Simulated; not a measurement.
# Timings for Mg2O: PBE, CCSD(T) and more

Mg2O has 3 atoms, and is taken here as neutral and with spin multiplicity 3, which need not be its ground state. A run at the CCSD(T)/def2-TZVPP level (95 basis functions) finished in 7.5 s, on 2 threads of an AMD EPYC 7R13 (Zen 3), building on an earlier run. Every run below took under ten seconds.

Neighbour distances: Mg–O 1.80 Å. Single points, computed with an electronic-structure code. Settings: unrestricted; no search from other starts. Hardware for each run: 2 threads of an AMD EPYC 7R13 (Zen 3).

| Method | Basis | Energy (hartree) | Correlation energy (hartree) | Wall time | Notes |
| --- | --- | --- | --- | --- | --- |
| PBE-D4 | def2-TZVP (95 functions) | −475.11446 | – | 0.85 s | started from an earlier run |
| revPBE-D4 | def2-TZVP (95 functions) | −475.33050 | – | 0.86 s | started from an earlier run |
| B97M-V | def2-TZVP (95 functions) | −475.31580 | – | 3.0 s | started from an earlier run |
| r²SCAN-D4 | def2-TZVP (95 functions) | −475.35099 | – | 2.0 s | started from an earlier run |
| HF | STO-3G (23 functions) | −467.91214 | – | 0.10 s |  |
| B3LYP-D4 | def2-TZVP (95 functions) | −475.48278 | – | 1.4 s | started from an earlier run |
| HSE06-D4 | def2-TZVP (95 functions) | −475.13086 | – | 1.2 s | started from an earlier run |
| LC-ωPBE | def2-TZVP (95 functions) | −475.23330 | – | 1.3 s | started from an earlier run |
| MP2 | def2-TZVP (95 functions) | −474.76724 | −0.60697 | 0.71 s | 3 frozen orbitals; started from an earlier run |
| RPA@PBE | def2-TZVP (95 functions) | −475.05473 | −0.92501 | 1.4 s | 3 frozen orbitals; started from an earlier run |
| CCSD(T) | def2-TZVPP (95 functions) | −474.78719 | −0.62692 | 7.5 s | 3 frozen orbitals; started from an earlier run |

No ratio to PBE-D4/def2-TZVP is drawn for the higher levels, because of different settings or a start from an earlier run.

The CCSD(T)/def2-TZVPP run was launched with `dft run in.yaml --threads 2 --pin off --events-out ev --progress --plain --max-ram 22528MiB --backend cpu`.

Times are wall-clock times, each measured once on a host shared with other jobs, which makes it rough. The times of the program are those of a development build of December 2026. The results hold for the settings shown, and need not be converged.
